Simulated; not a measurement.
How long does RPA@PBE take for C3F9Ga?

C3F9Ga has 13 atoms, and is taken here as neutral and with spin multiplicity 1. A run at the RPA@PBE/def2-SVP level (200 basis functions) took 7.5 s, on 4 threads of an Arm Neoverse V2, building on an earlier run.

Neighbour distances: Ga–C 2.01 Å, C–F 1.34 to 1.35 Å. Single points, computed with an electronic-structure code. Settings: no search from other starts. Each one ran with 4 threads of an Arm Neoverse V2.

Method     Basis                      Energy (hartree)  Correlation energy (hartree)  HOMO–LUMO gap (eV)  Dipole (D)  Wall time  Notes
PBE-D4     def2-SVP (200 functions)   −2935.49804       –                             3.94                –           3.0 s      started from an earlier run
r²SCAN-D4  def2-TZVP (420 functions)  −2937.78207       –                             4.52                0.15        16 s       started from an earlier run; also forces
HF         6-31G (135 functions)      −2931.13216       –                             13.10               –           1.2 s
B3LYP-D4   6-31G (135 functions)      −2937.20542       –                             5.66                –           3.2 s
PBE0-D4    def2-SVP (200 functions)   −2935.52023       –                             6.31                –           4.8 s      started from an earlier run
MP2        def2-SVP (200 functions)   −2932.95678       −2.23663                      –                   –           5.0 s      21 frozen orbitals; started from an earlier run
RPA@PBE    def2-SVP (200 functions)   −2933.80552       −3.24071                      –                   –           7.5 s      21 frozen orbitals; started from an earlier run

With matching settings and hardware, B3LYP-D4/6-31G took about 2.6 times as long as HF/6-31G. No ratio to HF/6-31G is drawn for PBE0-D4/def2-SVP, MP2/def2-SVP or RPA@PBE/def2-SVP, since the runs differ in settings.

The RPA@PBE/def2-SVP run was launched with:
    dft run in.yaml --threads 4 --pin off --events-out ev --progress --plain --max-ram 6963MiB

Times are wall-clock times, each measured once on a shared host, where other jobs can slow it. The times of the program are those of a development build of December 2026. The results hold for the settings shown, and need not be converged.
